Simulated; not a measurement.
# How long does CCSD(T) take for C6H6?

C6H6 has 12 atoms, and is taken here with a charge of −1 and with spin multiplicity 2. A run at the CCSD(T)/6-31G level (66 basis functions) finished in 16 s, on 1 thread of an Arm Neoverse V1.

Neighbour distances: C–C 1.34 to 1.47 Å, C–H 1.08 Å. Single points, run with an electronic-structure code. Settings: 6-31G (66 functions); unrestricted. Hardware for each run: 1 thread of an Arm Neoverse V1.
- MP2 (6 frozen orbitals): 2.0 s; energy −231.02638 hartree, correlation energy −0.50791 hartree
- CCSD (6 frozen orbitals): 11 s; energy −231.07531 hartree, correlation energy −0.55684 hartree
- CCSD(T) (6 frozen orbitals): 16 s; energy −231.09518 hartree, correlation energy −0.57670 hartree

No ratio to MP2 is drawn for CCSD or CCSD(T), because of searches for a lower state. MP2 gives 88 % of the correlation energy of CCSD(T).

The CCSD(T) run was launched with `dft run in.yaml --threads 1 --pin off --max-ram 3480MiB --events-out events.jsonl --progress --plain --runs-dir runs`.

Each time is the wall time of a single run on a host shared with other jobs, which makes it rough. The times of the program are those of a development build of December 2026. Unless noted, its times include a search for a lower state from other starts. The results hold for the settings shown, and need not be converged.
